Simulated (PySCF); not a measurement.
# TlHO at 4 levels of theory: results, times and hardware

TlHO has 3 atoms, and is taken here as neutral and with spin multiplicity 1. A run at the CAM-B3LYP level (45 basis functions) needed 0.90 s in PySCF, on 2 threads of an Arm Neoverse V1, building on an earlier run.

Neighbour distances: Tl–O 2.13 Å, O–H 0.96 Å. Single points with forces, run with PySCF 2.14.0. Settings: Tl def2-SVP with ECP60, O def2-SVP, H def2-SVP (45 functions); density fitting; started from an earlier run. Each one ran with 2 threads of an Arm Neoverse V1.
- BP86: 0.90 s; energy −248.45212 hartree, HOMO–LUMO gap 3.43 eV, dipole 2.03 D
- PBE: 0.90 s; energy −248.25705 hartree, HOMO–LUMO gap 3.39 eV, dipole 2.03 D
- TPSS: 1.1 s; energy −248.25958 hartree, HOMO–LUMO gap 3.56 eV, dipole 2.10 D
- CAM-B3LYP: 0.90 s; energy −248.23540 hartree, HOMO–LUMO gap 7.35 eV, dipole 2.36 D

No ratio to PBE is drawn for TPSS or CAM-B3LYP, because of a start from an earlier run.

The CAM-B3LYP run was launched with `OMP_NUM_THREADS=2 python run.py`.

Each time is the wall time of a single run on a host shared with other jobs, which makes it rough. Results belong to these settings; their convergence is not shown here.
